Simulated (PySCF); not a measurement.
# C7H14O: results and run times by method

C7H14O (SMILES CCC1CCCCO1) has 22 atoms, and is taken here as neutral and with spin multiplicity 1. An NMR calculation at the PBE0/pcSseg-1 level (206 basis functions) took 17 s in PySCF, on 1 thread of an AMD EPYC 9R45 (Zen 5). Every run below took under a minute.

Neighbour distances: C–O 1.41 to 1.42 Å, C–C 1.52 to 1.53 Å, C–H 1.10 to 1.11 Å. NMR calculation, computed with PySCF 2.14.0 (with in-house routines). Settings: pcSseg-1 (206 functions); density fitting. PBE0 took 17 s on 1 thread of an AMD EPYC 9R45 (Zen 5). Result: mean C shielding 149.1 ppm, mean H shielding 29.51 ppm, HOMO–LUMO gap 8.38 eV.

Another geometry was used too. Neighbour distances: C–O 1.41 to 1.42 Å, C–C 1.52 to 1.54 Å, C–H 1.09 to 1.10 Å. Single point, computed with PySCF 2.14.0 (with in-house routines). Settings: def2-SVP (182 functions); density fitting; continuum solvent, tetrahydrofuran. B3LYP took 14 s on 1 thread of an Arm Neoverse V1. Result: energy −350.14393 hartree, HOMO–LUMO gap 8.22 eV, dipole 1.76 D.

Times are wall-clock times, each measured once on a shared host, where other jobs can slow it. The results hold for the settings shown, and need not be converged.
